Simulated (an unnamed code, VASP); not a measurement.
In6As6: results and run times by method

The system is a slab of composition In6As6. A relaxation of the atoms at the r²SCAN level (12 atoms, 6×4×1 k mesh) needed 4.2 min in the unnamed code, on 4 threads of an Intel Xeon 6975P-C (Granite Rapids).

Starting cell: 12 atoms, edges of 4.319, 6.108 and 24.798 Å, angles of 90°. Relaxation of the atoms, run with the unnamed code. Further output: fields on a grid. Settings: plane waves to 500 eV with PAW (an earlier set); a 6×4×1 k mesh; no spin polarisation. r²SCAN took 4.2 min on 4 threads of an Intel Xeon 6975P-C (Granite Rapids). Result: gap 0.88 eV.

Another structure of this composition: 12 atoms, edges of 4.375, 6.187 and 33.465 Å, angles of 90°. Single point with forces and stress, computed with VASP 6.6.1. Settings: plane waves to 400 eV with PAW (As, In_d); a 6×4×1 k mesh; no spin polarisation; PBE. Result: gap 0.49 eV, largest force 0.012 eV/Å.

The r²SCAN run was launched with:
    dft run input.yaml --threads 4 --pin off --max-ram 10240MiB --backend cpu --events-out ev --progress --plain --runs-dir out

Each time is the wall time of a single run on a host shared with other jobs, which makes it rough. The times of the unnamed code are those of a development build of December 2026. Gaps lie between the cell's highest filled and lowest empty level on the k mesh. Results belong to these settings; their convergence is not shown here.
